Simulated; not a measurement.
# Timings for Rh3: PBE, RPA@PBE and more

Rh3 has 3 atoms, and is taken here as neutral and with spin multiplicity 2. A run at the RPA@PBE/def2-TZVP level (120 basis functions) took 5.5 s, on 4 threads of an Arm Neoverse V1, building on an earlier run. Every run below took under five minutes.

Neighbour distances: Rh–Rh 2.36 to 2.37 Å. Single points, computed with an electronic-structure code. Settings: unrestricted. Hardware for each run: 4 threads of an Arm Neoverse V1.

| Method | Basis | Energy (hartree) | Correlation energy (hartree) | Wall time | Notes |
| --- | --- | --- | --- | --- | --- |
| PBE-D4 | def2-TZVP (120 functions) | −331.74018 | – | 1.7 min | core potential; started from an earlier run |
| B97M-V | def2-TZVP (120 functions) | −331.59826 | – | 50 s | no search from other starts; core potential; started from an earlier run |
| r²SCAN-D4 | def2-TZVP (120 functions) | −331.75892 | – | 21 s | no search from other starts; core potential; started from an earlier run |
| HF | STO-3G (81 functions) | −13919.18311 | – | 19 s | no search from other starts |
| B3LYP-D4 | def2-TZVP (120 functions) | −331.73952 | – | 16 s | no search from other starts; core potential; started from an earlier run |
| PBE0-D4 | def2-TZVPD (120 functions) | −331.57454 | – | 57 s | no search from other starts; core potential; started from an earlier run |
| r²SCAN0-D4 | def2-TZVP (120 functions) | −331.57465 | – | 50 s | no search from other starts; core potential; started from an earlier run |
| RPA@PBE | def2-TZVP (120 functions) | −330.95717 | −2.09381 | 5.5 s | no frozen orbitals; no search from other starts; core potential; started from an earlier run |

No ratio to PBE-D4/def2-TZVP is drawn for the higher levels, since the runs differ in settings. ⟨S²⟩ of the unrestricted determinant reaches 5.69, against 0.75 for a pure spin state.

The RPA@PBE/def2-TZVP run was launched with `dft run in.yaml --threads 4 --pin off --events-out ev --progress --plain --max-ram 3916MiB`.

Times are wall-clock times, each measured once on a shared host, where other jobs can slow it. The times of the program are those of a development build of December 2026. Unless noted, its times include a search for a lower state from other starts. The results hold for the settings shown, and need not be converged.
